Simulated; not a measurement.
# W24CS47 at 3 levels of theory: results, times and hardware

The system is a supercell of composition W24CS47 with a charge of −1 per cell. A run at the HSE06 level (72 atoms, 1×1×1 shifted k mesh) finished in 75 s, on one NVIDIA H100 GPU and 4 threads of an AMD EPYC 7R13 (Zen 3), building on an earlier run. Every run below took under five minutes.

Cell: 72 atoms, edges of 10.833, 10.833 and 12.165 Å, angles of 90°, 90° and 120°, 17.17 Å³ per atom. Single points with forces, computed with an electronic-structure code. Settings: spin-polarised; total moment held. Each one ran with one NVIDIA H100 GPU and 4 threads of an AMD EPYC 7R13 (Zen 3).
- PBE (plane waves to 420 eV with PAW (an earlier set); 2×2×2 shifted mesh; started from an earlier run; also populations, field gradients and analysis of states): 23 s; gap 0.41 eV, largest force 0.088 eV/Å, net moment 1.00 μB
- r²SCAN (plane waves to 500 eV with PAW (an earlier set); 2×2×2 shifted mesh): 16 s; gap 0.74 eV, largest force 0.274 eV/Å, net moment 1.00 μB
- HSE06 (plane waves to 420 eV with PAW (an earlier set); 1×1×1 shifted mesh; started from an earlier run; also populations, field gradients and analysis of states): 75 s; largest force 0.598 eV/Å

No ratio to PBE is drawn for r²SCAN or HSE06, since the runs differ in settings. At one k point in this cell, the results of HSE06 may be off.

Each time is the wall time of a single run on a host shared with other jobs, which makes it rough. Other jobs may have used the GPU too. The times of the program are those of a development build of December 2026. With spin, its times can include a search for a lower state. Gaps lie between the cell's highest filled and lowest empty level on the k mesh. Results belong to these settings; their convergence is not shown here.
